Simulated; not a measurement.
# Timings for V3N3: PBE, RPA@PBE and more

V3N3 has 6 atoms, and is taken here as neutral and with spin multiplicity 1. A run at the RPA@PBE/def2-TZVP level (228 basis functions) finished in 9.5 s, on 4 threads of an Arm Neoverse V2, building on an earlier run. Every run below took under a minute.

Neighbour distances: V–V 2.09 to 2.40 Å, V–N 1.73 to 1.90 Å. Single points, run with an electronic-structure code. Settings: no search from other starts. Each run used 4 threads of an Arm Neoverse V2.

| Method | Basis | Energy (hartree) | Correlation energy (hartree) | HOMO–LUMO gap (eV) | Dipole (D) | Wall time | Notes |
| --- | --- | --- | --- | --- | --- | --- | --- |
| PBE-D4 | def2-TZVP (228 functions) | −2995.58204 | – | 0.79 | – | 3.9 s | started from an earlier run |
| r²SCAN-D4 | def2-TZVP (228 functions) | −2996.19966 | – | 1.10 | 2.31 | 10 s | started from an earlier run; also forces |
| HF | 6-31G (108 functions) | −2991.20988 | – | 6.78 | – | 3.7 s |  |
| B3LYP-D4 | 6-31G (108 functions) | −2995.98697 | – | 2.22 | – | 4.0 s |  |
| LC-ωPBE | def2-TZVP (228 functions) | −2995.52246 | – | 6.87 | – | 17 s | started from an earlier run |
| PBE0-D4 | def2-TZVP (228 functions) | −2995.45874 | – | 2.60 | – | 7.5 s | started from an earlier run |
| PBE-QIDH | def2-TZVP (228 functions) | −2995.05031 | – | – | – | 23 s | 18 frozen orbitals; started from an earlier run |
| MP2 | def2-TZVP (228 functions) | −2993.78493 | −2.18747 | – | – | 52 s | 18 frozen orbitals; started from an earlier run |
| RPA@PBE | def2-TZVP (228 functions) | −2994.51336 | −3.19416 | – | – | 9.5 s | 18 frozen orbitals; started from an earlier run |

With matching settings and hardware, B3LYP-D4/6-31G took about 1.1 times as long as HF/6-31G. No ratio to HF/6-31G is drawn for the other higher levels, since the runs differ in settings.

The RPA@PBE/def2-TZVP run was launched with `dft run in.yaml --threads 4 --pin off --events-out ev --progress --plain --max-ram 4787MiB`.

Each time is the wall time of a single run on a host shared with other jobs, which makes it rough. The times of the program are those of a development build of December 2026. Results belong to these settings; their convergence is not shown here.
